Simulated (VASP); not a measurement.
How long does r²SCAN take for HfO2?

The system is a periodic cell of composition HfO2. A run at the r²SCAN level (24 atoms, 2×2×2 k mesh) needed 19 min in VASP, with 1 MPI rank on an Intel Xeon.

Cell: 24 atoms, space group P1, edges of 7.154 Å, angles of 60°, 10.79 Å³ per atom. Single point with forces and stress, run with VASP 6.6.1. Settings: plane waves to 520 eV with PAW (Hf_pv, O); a 2×2×2 k mesh; no spin polarisation. PBEsol took 17 min with 1 MPI rank on an Intel Xeon Platinum 8259CL (Cascade Lake). Result: gap 3.75 eV, pressure 0.7 GPa, largest force 3.984 eV/Å.

The forces show that the atoms are well away from equilibrium.

Another cell: 24 atoms, space group P1, edges of 7.183 Å, angles of 60°, 10.92 Å³ per atom. Single point with forces and stress, computed with VASP 6.6.1. Settings: plane waves to 580 eV with PAW (Hf_pv, O); a 2×2×2 k mesh; no spin polarisation. r²SCAN took 19 min with 1 MPI rank on an Intel Xeon. Result: gap 4.86 eV, pressure −1.8 GPa, largest force 0.928 eV/Å.

The forces show that the atoms are well away from equilibrium. The time of r²SCAN includes a first step with PBE, which took 5.4 min.

Each step of the r²SCAN run was launched with:
    mpirun -np 1 vasp_std > vasp.out

Times are wall-clock times, each measured once on a host shared with other jobs, which makes it rough. Gaps are read on the k mesh, which can miss the band edges. The results hold for the settings shown, and need not be converged.
